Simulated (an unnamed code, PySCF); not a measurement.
# The cost of calculations on C3H6Cl

C3H6Cl (SMILES CC[CH]Cl) has 10 atoms, and is taken here as neutral and with spin multiplicity 2. A run at the CCSD(T)/def2-SVP level (90 basis functions) finished in 14 s in the unnamed code, on 2 threads of an Arm Neoverse V2.

Neighbour distances: C–Cl 1.73 Å, C–C 1.49 to 1.54 Å, C–H 1.09 to 1.11 Å. Single points, computed with the unnamed code. Settings: unrestricted. Each one ran with 2 threads of an Arm Neoverse V2.

| Method | Basis | Energy (hartree) | Correlation energy (hartree) | Wall time | Notes |
| --- | --- | --- | --- | --- | --- |
| MP2 | def2-TZVPP (219 functions) | −577.29615 | −0.68433 | 4.8 s | 8 frozen orbitals |
| CCSD(T) | def2-SVP (90 functions) | −576.93425 | −0.61006 | 14 s | 8 frozen orbitals |

No cost ratio is given, since the runs differ in settings.

Another geometry was used too. Neighbour distances: C–Cl 1.72 Å, C–C 1.48 to 1.53 Å, C–H 1.09 to 1.11 Å. Single point, computed with PySCF 2.14.0 (with in-house routines). Settings: def2-TZVPD (211 functions); unrestricted; density fitting; PBE0-D3(BJ). Result: energy −577.84199 hartree, dipole 1.55 D.

Another geometry was used too. Neighbour distances: C–Cl 1.70 Å, C–C 1.48 to 1.53 Å, C–H 1.07 to 1.10 Å. Single point, run with the unnamed code. Settings: def2-SVP (90 functions); unrestricted; no search from other starts. r²SCAN-D4 took 2.5 s on 2 threads of an Arm Neoverse V2. Result: energy −577.74041 hartree.

The CCSD(T)/def2-SVP run was launched with `dft run input.yaml --threads 2 --pin off --max-ram 4350MiB --events-out events.jsonl --progress --plain --runs-dir runs`.

Each time is the wall time of a single run on a shared host, where other jobs can slow it. The times of the unnamed code are those of a development build of December 2026. Unless noted, its times include a search for a lower state from other starts. Results belong to these settings; their convergence is not shown here.
